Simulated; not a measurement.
# What PBE and CCSD(T) cost for LiInH2

LiInH2 (SMILES [Li][InH2]) has 4 atoms, and is taken here as neutral and with spin multiplicity 1. A run at the CCSD(T)/def2-TZVPP level (97 basis functions) finished in 4.0 s, on 2 threads of an Arm Neoverse V2. Every run below took under ten seconds.

Neighbour distances: Li–In 2.67 Å, In–H 1.77 Å. Single points, run with an electronic-structure code. Settings: def2-TZVPP (97 functions); core potential. Each run used 2 threads of an Arm Neoverse V2.
- PBE-D4: 0.90 s; energy −198.79551 hartree
- r²SCAN-D4: 1.6 s; energy −198.88550 hartree
- B3LYP-D4: 1.2 s; energy −198.90689 hartree
- PBE0-D4: 0.96 s; energy −198.80098 hartree, HOMO–LUMO gap 3.56 eV
- ωB97M-V: 3.4 s; energy −198.75349 hartree
- CCSD(T) (4 frozen orbitals): 4.0 s; energy −198.15359 hartree, correlation energy −0.36021 hartree

On like hardware and at like settings, ωB97M-V took about 2.2 times as long as r²SCAN-D4, and CCSD(T) about 2.6 times. No ratio to r²SCAN-D4 is drawn for PBE0-D4, because of a very short run.

The CCSD(T) run was launched with `dft run in.yaml --threads 2 --pin off --events-out ev --progress --plain --max-ram 4352MiB`.

Each time is the wall time of a single run on a shared host, where other jobs can slow it. The times of the program are those of a development build of December 2026. Unless noted, its times include a search for a lower state from other starts. The results hold for the settings shown, and need not be converged.
